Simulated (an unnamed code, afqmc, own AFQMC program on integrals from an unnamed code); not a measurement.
Timings for C3H7O: PBE, CCSD(T) and more

C3H7O has 11 atoms, and is taken here as neutral and with spin multiplicity 2. A run at the CCSD(T)/def2-QZVPP level (438 basis functions) finished in 5.5 min in the unnamed code, on one NVIDIA H100 GPU and 1 thread of an AMD EPYC 7R13 (Zen 3).

Neighbour distances: C–O 1.41 Å, C–C 1.49 to 1.53 Å, O–H 0.96 Å, C–H 1.09 to 1.11 Å. Single points, computed with the unnamed code. Settings: unrestricted.

Method   Basis                       Energy (hartree)  Correlation energy (hartree)  Wall time  Hardware                                           Notes
PBE      def2-TZVP (166 functions)   −193.51271        –                             4.4 s      1 thread, AMD EPYC 7R13 (Zen 3)
r²SCAN   def2-TZVP (166 functions)   −193.65206        –                             8.0 s      1 thread, AMD EPYC 7R13 (Zen 3)
B3LYP    def2-TZVP (166 functions)   −193.76942        –                             5.5 s      1 thread, AMD EPYC 7R13 (Zen 3)
PBE0     def2-TZVP (166 functions)   −193.53481        –                             6.0 s      1 thread, AMD EPYC 7R13 (Zen 3)
ωB97M-V  def2-TZVP (166 functions)   −193.66476        –                             17 s       1 thread, AMD EPYC 7R13 (Zen 3)
B2PLYP   def2-TZVP (166 functions)   −193.59027        –                             9.0 s      1 thread, AMD EPYC 7R13 (Zen 3)                    4 frozen orbitals
CCSD(T)  def2-TZVPP (222 functions)  −193.37260        −0.80468                      16 s       1 × NVIDIA H100 + 1 thread, AMD EPYC 7R13 (Zen 3)  4 frozen orbitals
CCSD(T)  def2-QZVPP (438 functions)  −193.42816        −0.85112                      5.5 min    1 × NVIDIA H100 + 1 thread, AMD EPYC 7R13 (Zen 3)  4 frozen orbitals

No ratio to PBE/def2-TZVP is drawn for the higher levels, because of different hardware or settings or searches for a lower state.

The geometry is the same as above. Single point, computed with afqmc (an in-house AFQMC program). Settings: def2-TZVP (166 functions); unrestricted; 25 correlated electrons; integrals made beforehand. AFQMC/CISD (phaseless, with the CISD trial state; statistical error 0.63 millihartree) result: energy −193.35278 hartree.

Neighbour distances at the start: C–O 1.41 Å, C–C 1.53 Å, O–H 0.96 Å, C–H 1.09 to 1.10 Å. Geometry optimisation, run with the unnamed code. Settings: def2-SVP (91 functions); unrestricted. PBE0 took 65 s on one NVIDIA H100 GPU and 1 thread of an AMD EPYC 7R13 (Zen 3). Result: energy −193.31621 hartree, dipole 1.47 D.

The CCSD(T)/def2-QZVPP run was launched with:
    dft run in.yaml --threads 1 --pin off --events-out ev --progress --plain --max-ram 24576MiB --backend cuda --devices 0, --max-vram 18GiB

Times are wall-clock times, each measured once on a host shared with other jobs, which makes it rough. Other jobs may have used the GPU too. The times of the unnamed code are those of a development build of December 2026. Unless noted, its times include a search for a lower state from other starts. The results hold for the settings shown, and need not be converged.
